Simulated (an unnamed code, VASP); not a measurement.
What PBE and HSE06 cost for CdCSb2

The system is a crystal of composition CdCSb2. A run at the HSE06 level (4 atoms, 6×6×2 k mesh) took 1.7 h in VASP, with 1 MPI rank on an AMD EPYC (Zen 3).

Cell: 4 atoms, space group P3m1, edges of 3.884, 3.884 and 7.383 Å, angles of 90°, 90° and 120°, 24.11 Å³ per atom. Single points with forces and stress, run with VASP 6.6.1. Settings: a 6×6×2 k mesh; no spin polarisation.

Method  Basis                    Gap (eV)  Pressure (GPa)  Largest force (eV/Å)  Wall time  Hardware
PBE     PAW (C, Cd, Sb), 600 eV  none      1.5             0.361                 40 s       1 MPI rank, AMD EPYC (Zen 4)
r²SCAN  PAW (C, Cd, Sb), 660 eV  none      0.1             0.268                 1.8 min    1 MPI rank, Intel Xeon
HSE06   PAW (C, Cd, Sb), 520 eV  none      −1.3            0.420                 1.7 h      1 MPI rank, AMD EPYC (Zen 3)

No ratio to PBE is drawn for r²SCAN or HSE06, since the runs differ in hardware and settings. The times of r²SCAN and HSE06 include a first step with PBE, which took 31 s and 28 s.

Starting cell: 8 atoms, space group P3m1, edges of 3.855, 3.855 and 14.531 Å, angles of 90°, 90° and 120°, 23.38 Å³ per atom. Relaxation of cell and atoms, computed with the unnamed code. Settings: plane waves to 500 eV with PAW; a 12×12×2 k mesh; no spin polarisation; r²SCAN+rVV10. Result: relaxed volume 23.78 Å³/atom, no gap.

Each step of the HSE06 run was launched with:
    mpirun -np 1 vasp_std > vasp.out

Each time is the wall time of a single run on a host shared with other jobs, which makes it rough. Results belong to these settings; their convergence is not shown here.
